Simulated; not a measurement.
# GeSeSO: results and run times by method

GeSeSO (SMILES [O]=[Ge]1[S][Se]1) has 4 atoms, and is taken here as neutral and with spin multiplicity 1. A run at the CCSD(T)/def2-TZVP level (164 basis functions) needed 63 s, on 2 threads of an Intel Xeon at 2.7 GHz. Every run below took under five minutes.

Neighbour distances: Ge–Se 2.31 Å, Se–S 2.40 Å, Ge–S 2.18 Å, Ge–O 1.59 Å. Single points, computed with an electronic-structure code. Hardware for each run: 2 threads of an Intel Xeon at 2.7 GHz.
- r²SCAN-D4 (def2-SVP, 96 functions; no search from other starts): 1.9 s; energy −4951.16690 hartree
- HF (STO-3G, 50 functions): 0.77 s; energy −4892.28877 hartree

No ratio is drawn from the two times, since the runs differ in settings.

Another geometry was used too. Neighbour distances: Ge–Se 2.29 Å, Se–S 2.40 Å, Ge–S 2.17 Å, Ge–O 1.63 Å. Single point, computed with an electronic-structure code. Settings: def2-TZVP (164 functions). CCSD(T) (24 frozen orbitals) took 63 s on 2 threads of an Intel Xeon at 2.7 GHz. Result: energy −4948.59629 hartree, correlation energy −0.96299 hartree.

The CCSD(T)/def2-TZVP run was launched with `dft run input.yaml --threads 2 --pin off --max-ram 4350MiB --events-out events.jsonl --progress --plain --runs-dir runs`.

Each time is the wall time of a single run on a shared host, where other jobs can slow it. The program was a development build of December 2026, and later builds may differ in speed. Unless noted, its times include a search for a lower state from other starts. The results hold for the settings shown, and need not be converged.
